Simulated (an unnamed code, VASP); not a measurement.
# MgZn3O4: results and run times by method

The system is a crystal of composition MgZn3O4. A run at the r²SCAN level (8 atoms, 6×6×6 k mesh) finished in 61 s in the unnamed code, on 1 thread of an Intel Xeon at 2.5 GHz (Skylake/Cascade Lake), building on an earlier run.

Cell: 8 atoms, space group P-43m, edges of 4.613 Å, angles of 90°, 12.27 Å³ per atom. Single points, computed with the unnamed code. Settings: no spin polarisation. Each one ran with 1 thread of an Intel Xeon at 2.5 GHz (Skylake/Cascade Lake).

| Method | Basis | k mesh | Gap (eV) | Pressure (GPa) | Largest force (eV/Å) | Wall time | Notes |
| --- | --- | --- | --- | --- | --- | --- | --- |
| LDA | PAW, 420 eV | 6×6×6 | 1.22 | −10.2 | 0.217 | 3.9 min | also forces, stress, bands on a path, DOS, Bader charges, populations and fields on a grid |
| PBE | PAW, 420 eV | 4×4×4 | 1.29 | 0.0 | 0.002 | 7.0 s | also forces and stress |
| r²SCAN | PAW, 500 eV | 6×6×6 | 1.75 | – | – | 61 s | started from an earlier run; also bands on a path |

No ratio to PBE is drawn for r²SCAN, since the runs differ in settings.

Starting cell: 8 atoms, space group P-43m, edges of 4.939 Å, angles of 90°, 15.06 Å³ per atom. Relaxation of cell and atoms, computed with VASP 6.6.1. Settings: plane waves to 600 eV with PAW (Mg, O, Zn); a 6×6×6 k mesh; no spin polarisation; r²SCAN+rVV10. Result: relaxed volume 14.96 Å³/atom, gap 1.99 eV.

The r²SCAN run was launched with `dft run input.yaml --threads 1 --pin off --max-ram 2560MiB --backend cpu --events-out ev --progress --plain --runs-dir out`.

Each time is the wall time of a single run on a host shared with other jobs, which makes it rough. The times of the unnamed code are those of a development build of December 2026. Gaps are read on the k mesh, which can miss the band edges. Results belong to these settings; their convergence is not shown here.
